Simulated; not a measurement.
# Timings for C3H6Li: HF and r²SCAN

C3H6Li has 10 atoms, and is taken here with a charge of +1 and with spin multiplicity 1. A run at the r²SCAN-D4/def2-SVP level (81 basis functions) needed 2.2 s, on 1 thread of an Arm Neoverse V1. Every run below took under ten seconds.

Neighbour distances: C–C 1.50 Å, Li–C 2.52 Å, C–H 1.08 to 1.10 Å. Single points, run with an electronic-structure code. Each one ran with 1 thread of an Arm Neoverse V1.

| Method | Basis | Energy (hartree) | Wall time | Notes |
| --- | --- | --- | --- | --- |
| r²SCAN-D4 | def2-SVP (81 functions) | −125.02380 | 2.2 s | no search from other starts |
| HF | STO-3G (26 functions) | −122.82050 | 0.14 s |  |

No ratio is drawn from the two times, since the runs differ in settings.

The r²SCAN-D4/def2-SVP run was launched with `dft run input.yaml --threads 1 --pin off --max-ram 2610MiB --events-out events.jsonl --progress --plain --runs-dir runs`.

Each time is the wall time of a single run on a host shared with other jobs, which makes it rough. The program was a development build of December 2026, and later builds may differ in speed. Unless noted, its times include a search for a lower state from other starts. Results belong to these settings; their convergence is not shown here.
